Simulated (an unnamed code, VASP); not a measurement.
# Timings for KLiI2: PBE, G₀W₀@PBE and more

The system is a crystal of composition KLiI2. A run at the G₀W₀@PBE level (4 atoms, 4×4×4 k mesh) took 14 min in the unnamed code, on 2 threads of an Arm Neoverse V2.

Cell: 4 atoms, space group R-3m, edges of 8.240 Å, angles of 32.2°, 35.33 Å³ per atom. Single points, computed with the unnamed code. Settings: no spin polarisation.

| Method | Basis | k mesh | Gap (eV) | Pressure (GPa) | Largest force (eV/Å) | Wall time | Hardware | Notes |
| --- | --- | --- | --- | --- | --- | --- | --- | --- |
| PBE | PAW, 420 eV | 4×4×4 | 3.86 | 0.3 | 0.065 | 1.6 s | 4 threads, Arm Neoverse V1 | also forces, stress and fields on a grid |
| r²SCAN | PAW, 500 eV | 6×6×6 | 4.56 | 0.0 | 0.000 | 9.2 s | 2 threads, Arm Neoverse V2 | also forces, stress and bands on a path |
| HSE06 | PAW, 420 eV | 4×4×4 | 4.85 | 0.1 | 0.054 | 58 s | 4 threads, Intel Xeon 6975P-C (Granite Rapids) | also forces, stress, bands on a path and fields on a grid |
| G₀W₀@PBE | PAW, 420 eV | 4×4×4 | 5.74 | – | – | 14 min | 2 threads, Arm Neoverse V2 | 531 empty bands; screening to 140 eV; contour deformation |

No ratio to PBE is drawn for r²SCAN, HSE06 or G₀W₀@PBE, since the runs differ in hardware and settings. The gap is 0.99 eV wider with HSE06 than with PBE. The 5.74 eV of G₀W₀@PBE is a quasiparticle gap; its starting point has 3.86 eV.

The cell is the same as above. Single points, computed with VASP 6.6.1. Settings: no spin polarisation.

| Method | Basis | k mesh | Gap (eV) | Pressure (GPa) | Largest force (eV/Å) | Notes |
| --- | --- | --- | --- | --- | --- | --- |
| PBE | PAW (I, K_sv, Li_sv), 750 eV | 4×4×4 | 3.85 | 0.3 | 0.071 | also forces and stress |
| r²SCAN | PAW (I, K_sv, Li_sv), 830 eV | 6×6×6 | 4.58 | 0.0 | 0.017 | also forces and stress |
| G₀W₀@PBE | PAW (I_GW, K_sv_GW, Li_GW), 500 eV | 4×4×4 | 5.60 | – | – | 241 bands; screening to 80 eV; PRECFOCK = Fast |

The 5.60 eV of G₀W₀@PBE is a quasiparticle gap; its starting point has 3.84 eV.

The G₀W₀@PBE (unnamed code) run was launched with `dft run input.yaml --threads 2 --pin off --max-ram 3686MiB --backend cpu --events-out ev --progress --plain --runs-dir out`.

Each time is the wall time of a single run on a host shared with other jobs, which makes it rough. The times of the unnamed code are those of a development build of December 2026. Gaps are read on the k mesh, which can miss the band edges. Results belong to these settings; their convergence is not shown here.
